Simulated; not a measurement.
What HF and r²SCAN cost for CH3Cl3Sn

CH3Cl3Sn has 8 atoms, and is taken here as neutral and with spin multiplicity 1. A run at the r²SCAN-D4/def2-SVP level (109 basis functions) finished in 2.5 s, on 2 threads of an Arm Neoverse V1. Every run below took under ten seconds.

Neighbour distances: Sn–Cl 2.37 to 2.69 Å, Sn–C 2.37 Å, Cl–Cl 2.15 Å, C–H 1.09 Å. Single points, computed with an electronic-structure code. Each run used 2 threads of an Arm Neoverse V1.

Method     Basis                     Energy (hartree)  Wall time  Notes
r²SCAN-D4  def2-SVP (109 functions)  −1634.32326       2.5 s      no search from other starts; core potential
HF         STO-3G (62 functions)     −7366.18208       0.67 s

No cost ratio is given, since the runs differ in settings.

The r²SCAN-D4/def2-SVP run was launched with:
    dft run input.yaml --threads 2 --pin off --max-ram 4350MiB --events-out events.jsonl --progress --plain --runs-dir runs

Times are wall-clock times, each measured once on a shared host, where other jobs can slow it. The program was a development build of December 2026, and later builds may differ in speed. Unless noted, its times include a search for a lower state from other starts. The results hold for the settings shown, and need not be converged.
